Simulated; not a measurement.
# CBeOS at 2 levels of theory: results, times and hardware

CBeOS has 4 atoms, and is taken here as neutral and with spin multiplicity 1. A run at the r²SCAN-D4/def2-SVP level (55 basis functions) took 0.87 s, on 2 threads of an Arm Neoverse V1. Every run below took under ten seconds.

Neighbour distances: Be–S 1.79 Å, C–O 1.15 Å, Be–O 1.76 Å, Be–C 1.80 Å. Single points, run with an electronic-structure code. Hardware for each run: 2 threads of an Arm Neoverse V1.

| Method | Basis | Energy (hartree) | Wall time | Notes |
| --- | --- | --- | --- | --- |
| r²SCAN-D4 | def2-SVP (55 functions) | −525.89736 | 0.87 s | no search from other starts |
| HF | STO-3G (24 functions) | −518.81280 | 0.12 s |  |

No cost ratio is given, since the runs differ in settings.

The r²SCAN-D4/def2-SVP run was launched with `dft run input.yaml --threads 2 --pin off --max-ram 4350MiB --events-out events.jsonl --progress --plain --runs-dir runs`.

Each time is the wall time of a single run on a host shared with other jobs, which makes it rough. The times of the program are those of a development build of December 2026. Unless noted, its times include a search for a lower state from other starts. The results hold for the settings shown, and need not be converged.
